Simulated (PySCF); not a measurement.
How long does PBE0 take for C7H14OSi?

C7H14OSi (SMILES CC(=O)[SiH]1CCCCC1) has 23 atoms, and is taken here as neutral and with spin multiplicity 1. A run at the PBE0/def2-SVPD level (299 basis functions) needed 70 s in PySCF, on 1 thread of an Intel Xeon at 2.7 GHz. Every run below took under five minutes.

Neighbour distances include: Si–C 1.88 to 1.94 Å, C–O 1.21 Å, C–C 1.50 to 1.53 Å, Si–H 1.50 Å. Single points, computed with PySCF 2.14.0 (with in-house routines). Settings: density fitting. Each one ran with 1 thread of an Intel Xeon at 2.7 GHz.

Method  Basis                      Energy (hartree)  HOMO–LUMO gap (eV)  Dipole (D)  Wall time  Notes
TPSS    pcseg-1 (200 functions)    −639.90466        3.37                1.92        52 s
PBE0    def2-SVPD (299 functions)  −639.05077        5.64                2.72        70 s       continuum solvent, chloroform

No ratio is drawn from the two times, since the runs differ in settings.

Each time is the wall time of a single run on a shared host, where other jobs can slow it. Results belong to these settings; their convergence is not shown here.
